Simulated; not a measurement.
# The cost of calculations on GeSiF6

GeSiF6 has 8 atoms, and is taken here with a charge of −1 and with spin multiplicity 2. A run at the PBE0/def2-SVPD level (200 basis functions) needed 34 s, on 2 threads of an Intel Xeon Platinum 8375C (Ice Lake). Every run below took under a minute.

Neighbour distances: Ge–Si 2.36 Å, Ge–F 1.72 Å, Si–F 1.59 Å. Single point, computed with an electronic-structure code. Settings: def2-SVPD (200 functions); unrestricted; no search from other starts. PBE0 took 34 s on 2 threads of an Intel Xeon Platinum 8375C (Ice Lake). Result: energy −2964.12432 hartree.

Another geometry was used too. Neighbour distances: Ge–Si 2.38 Å, Ge–F 1.71 Å, Si–F 1.57 Å. Single point, run with an electronic-structure code. Settings: def2-TZVP (271 functions); unrestricted; density fitting. PBE-D4 took 29 s on 8 threads of an Arm Neoverse V2. Result: energy −2965.13467 hartree.

The PBE0/def2-SVPD run was launched with `dft run input.yaml --threads 2 --pin off --max-ram 6090MiB --events-out events.jsonl --progress --plain --runs-dir runs`.

Times are wall-clock times, each measured once on a host shared with other jobs, which makes it rough. The times of the program are those of a development build of December 2026. Unless noted, its times include a search for a lower state from other starts. The results hold for the settings shown, and need not be converged.
